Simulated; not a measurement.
# What PBEsol and HSE06 cost for La8NiAl7O24

The system is a supercell of composition La8NiAl7O24 with a charge of −1 per cell. A run at the HSE06 level (40 atoms, 1×1×1 shifted k mesh) needed 93 s, on one NVIDIA H100 GPU and 2 threads of an AMD EPYC 7R13 (Zen 3).

Cell: 40 atoms, edges of 7.544 Å, angles of 90°, 10.73 Å³ per atom. Single point with forces, populations and analysis of states, computed with an electronic-structure code. Settings: plane waves to 420 eV with PAW; a 1×1×1 shifted k mesh; spin-polarised; symmetry off. HSE06 took 93 s on one NVIDIA H100 GPU and 2 threads of an AMD EPYC 7R13 (Zen 3). Result: gap 5.59 eV, largest force 0.302 eV/Å, net moment 2.00 μB.

Starting cell: 40 atoms, edges of 7.544 Å, angles of 90°, 10.73 Å³ per atom. Its atoms' positions may differ from those above. Relaxation of the atoms, run with an electronic-structure code. Further output: populations. Settings: plane waves to 420 eV with PAW; a 1×1×1 shifted k mesh; spin-polarised; symmetry off. PBEsol took 61 s on one NVIDIA H100 GPU and 2 threads of an AMD EPYC 7R13 (Zen 3). Result: gap 2.01 eV, net moment 2.00 μB.

The HSE06 run was launched with `dft run in.yaml --threads 2 --pin off --max-ram 30400MiB --runs-dir r --events-out ev --progress --plain --backend cuda --devices 0, --max-vram 18GiB`.

Times are wall-clock times, each measured once on a host shared with other jobs, which makes it rough. Other jobs may have used the GPU too. The times of the program are those of a development build of December 2026. With spin, its times can include a search for a lower state. Gaps lie between the cell's highest filled and lowest empty level on the k mesh. The 1×1×1 mesh is coarse, and a denser one would cost more. Results belong to these settings; their convergence is not shown here.
